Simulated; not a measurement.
How long does CCSD(T) take for C3H6N?

C3H6N has 10 atoms, and is taken here with a charge of +1 and with spin multiplicity 1. A run at the CCSD(T)/def2-TZVPP level (208 basis functions) finished in 74 s, on 2 threads of an Arm Neoverse V2. Every run below took under five minutes.

Neighbour distances: C–N 1.27 Å, C–C 1.44 to 1.54 Å, N–H 1.02 Å, C–H 1.09 Å. Single points, run with an electronic-structure code. Settings: def2-TZVPP (208 functions). Hardware for each run: 2 threads of an Arm Neoverse V2.

Method     Energy (hartree)  Correlation energy (hartree)  HOMO–LUMO gap (eV)  Wall time  Notes
PBE-D4     −172.21895        –                             –                   2.0 s
r²SCAN-D4  −172.33472        –                             –                   3.9 s
B3LYP-D4   −172.44883        –                             –                   2.5 s
PBE0-D4    −172.23555        –                             7.89                2.6 s
ωB97M-V    −172.35550        –                             –                   8.0 s
CCSD(T)    −172.06400        −0.73648                      –                   74 s       4 frozen orbitals

On like hardware and at like settings, r²SCAN-D4 took about 2.0 times as long as PBE-D4, ωB97M-V about 4.0 times and CCSD(T) about 37 times.

The CCSD(T) run was launched with:
    dft run in.yaml --threads 2 --pin off --events-out ev --progress --plain --max-ram 4352MiB

Each time is the wall time of a single run on a host shared with other jobs, which makes it rough. The program was a development build of December 2026, and later builds may differ in speed. Unless noted, its times include a search for a lower state from other starts. The results hold for the settings shown, and need not be converged.
